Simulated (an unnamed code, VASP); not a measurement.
K3NaH4: results and run times by method

The system is a crystal of composition K3NaH4. A relaxation of cell and atoms at the r²SCAN+rVV10 level (8 atoms, 6×6×6 k mesh) took 43 s in the unnamed code, on 4 threads of an Arm Neoverse V1.

Starting cell: 8 atoms, space group I-42m, edges of 6.176 Å, angles of 115.3°, 115.3° and 98.4°, 22.06 Å³ per atom. Relaxation of cell and atoms, computed with the unnamed code. Settings: plane waves to 500 eV with PAW; a 6×6×6 k mesh; no spin polarisation. r²SCAN+rVV10 took 43 s on 4 threads of an Arm Neoverse V1. Result: relaxed volume 21.84 Å³/atom, gap 3.44 eV.

The cell is the same as at the start above. Single point with forces, stress and fields on a grid, computed with VASP 6.6.1. Settings: plane waves to 500 eV with PAW (H, K_sv, Na_pv); a 6×6×6 k mesh; no spin polarisation; PBEsol. Result: gap 2.93 eV, pressure 0.0 GPa.

The r²SCAN+rVV10 run was launched with:
    dft run input.yaml --threads 4 --pin off --max-ram 4608MiB --backend cpu --events-out ev --progress --plain --runs-dir out

Each time is the wall time of a single run on a host shared with other jobs, which makes it rough. The unnamed code was a development build of December 2026, and later builds may differ in speed. Gaps are read on the k mesh, which can miss the band edges. The results hold for the settings shown, and need not be converged.
